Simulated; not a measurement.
# How long does r²SCAN take for Ti5N2O3?

The system is a crystal of composition Ti5N2O3. A run at the r²SCAN level (10 atoms, 10×10×8 k mesh) needed 77 s, on 4 threads of an Intel Xeon 6975P-C (Granite Rapids). Every run below took under five minutes.

Cell: 10 atoms, space group C2/m, edges of 5.147, 5.147 and 5.973 Å, angles of 107.5°, 107.5° and 47.2°, 10.96 Å³ per atom. Single points with forces, stress, bands on a path, DOS, Bader charges, populations and fields on a grid, computed with an electronic-structure code. Settings: a 10×10×8 k mesh; no spin polarisation. Each one ran with 4 threads of an Intel Xeon 6975P-C (Granite Rapids).

| Method | Basis | Gap (eV) | Pressure (GPa) | Largest force (eV/Å) | Wall time |
| --- | --- | --- | --- | --- | --- |
| PBE | PAW, 420 eV | none | 0.0 | 0.008 | 52 s |
| r²SCAN | PAW, 500 eV | none | −3.3 | 0.160 | 77 s |

No cost ratio is given, since the runs differ in settings.

The r²SCAN run was launched with `dft run input.yaml --threads 4 --pin off --max-ram 8192MiB --backend cpu --events-out ev --progress --plain --runs-dir out`.

Times are wall-clock times, each measured once on a host shared with other jobs, which makes it rough. The program was a development build of December 2026, and later builds may differ in speed. The results hold for the settings shown, and need not be converged.
